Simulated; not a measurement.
# Timings for CH2NTe: PBE, CCSD(T) and more

CH2NTe has 5 atoms, and is taken here with a charge of +1 and with spin multiplicity 1. A run at the CCSD(T)/def2-TZVPP level (140 basis functions) finished in 23 s, on 2 threads of an Arm Neoverse V2. Every run below took under a minute.

Neighbour distances: C–Te 2.03 Å, C–N 1.15 Å, Te–H 1.67 Å. Single points, run with an electronic-structure code. Settings: def2-TZVPP (140 functions); core potential. Each one ran with 2 threads of an Arm Neoverse V2.

| Method | Energy (hartree) | Correlation energy (hartree) | HOMO–LUMO gap (eV) | Wall time | Notes |
| --- | --- | --- | --- | --- | --- |
| PBE-D4 | −361.63143 | – | – | 1.1 s |  |
| r²SCAN-D4 | −361.79387 | – | – | 2.4 s |  |
| B3LYP-D4 | −361.83913 | – | – | 1.6 s |  |
| PBE0-D4 | −361.64207 | – | 7.35 | 1.6 s |  |
| ωB97M-V | −361.68186 | – | – | 5.5 s |  |
| CCSD(T) | −360.98251 | −0.81701 | – | 23 s | 6 frozen orbitals |

With matching settings and hardware, r²SCAN-D4 took about 2.1 times as long as PBE-D4, ωB97M-V about 4.8 times and CCSD(T) about 20 times.

The CCSD(T) run was launched with `dft run in.yaml --threads 2 --pin off --events-out ev --progress --plain --max-ram 4352MiB`.

Times are wall-clock times, each measured once on a host shared with other jobs, which makes it rough. The times of the program are those of a development build of December 2026. Unless noted, its times include a search for a lower state from other starts. Results belong to these settings; their convergence is not shown here.
